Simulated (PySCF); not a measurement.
# How long does HSE06 take for C2H6BeO?

C2H6BeO has 10 atoms, and is taken here with a charge of +2 and with spin multiplicity 1. A run at the HSE06/def2-TZVP level (148 basis functions) took 4.7 s in PySCF, on 1 thread of an Arm Neoverse V2.

Neighbour distances: C–C 1.38 Å, Be–O 1.35 Å, O–H 0.96 Å, C–H 1.10 to 1.32 Å. No bond of normal length joins C2H5 and BeHO, which come within 84.29 Å. Single points, computed with PySCF 2.14.0 (with in-house routines). Settings: def2-TZVP (148 functions); density fitting. Each one ran with 1 thread of an Arm Neoverse V2.

| Method | Energy (hartree) | HOMO–LUMO gap (eV) | Wall time |
| --- | --- | --- | --- |
| BLYP-D3(BJ) | −169.13137 | 3.42 | 3.9 s |
| PBE-D3(BJ) | −168.95216 | 3.69 | 3.9 s |
| M06-L | −169.16587 | 4.43 | 7.3 s |
| HSE06 | −168.98430 | 5.42 | 4.7 s |
| PBE0-D3(BJ) | −168.97044 | 6.20 | 2.4 s |

On like hardware and at like settings, HSE06 took about 1.2 times as long as PBE-D3(BJ). No ratio to PBE-D3(BJ) is drawn for M06-L or PBE0-D3(BJ), because of different settings or a very short run.

Times are wall-clock times, each measured once on a host shared with other jobs, which makes it rough. The results hold for the settings shown, and need not be converged.
